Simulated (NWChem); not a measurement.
# SiHOBrClF: results and run times by method

SiHOBrClF (SMILES O[Si](F)(Cl)Br) has 6 atoms, and is taken here as neutral and with spin multiplicity 1. A run at the B3LYP/6-31G* level (105 basis functions) needed 38 s in NWChem, on 1 thread of an Intel Xeon 6975P-C (Granite Rapids). Every run below took under a minute.

Neighbour distances include: Si–Br 2.18 Å, Si–Cl 2.03 Å, Si–F 1.58 Å, Si–O 1.61 Å. Single points with forces, run with NWChem 7.3.0. Hardware for each run: 1 thread of an Intel Xeon 6975P-C (Granite Rapids).

| Method | Basis | Energy (hartree) | HOMO–LUMO gap (eV) | Dipole (D) | Wall time | Notes |
| --- | --- | --- | --- | --- | --- | --- |
| HF | 3-21G (68 functions) | −3478.85557 | – | – | 6.6 s |  |
| B3LYP | 6-31G* (105 functions) | −3499.43928 | 8.34 | 1.89 | 38 s | Cartesian functions |

No cost ratio is given, since the runs differ in settings.

The B3LYP/6-31G* run was launched with `nwchem brclfhosi.nw > brclfhosi.out`.

Times are wall-clock times, each measured once on a host shared with other jobs, which makes it rough. Results belong to these settings; their convergence is not shown here.
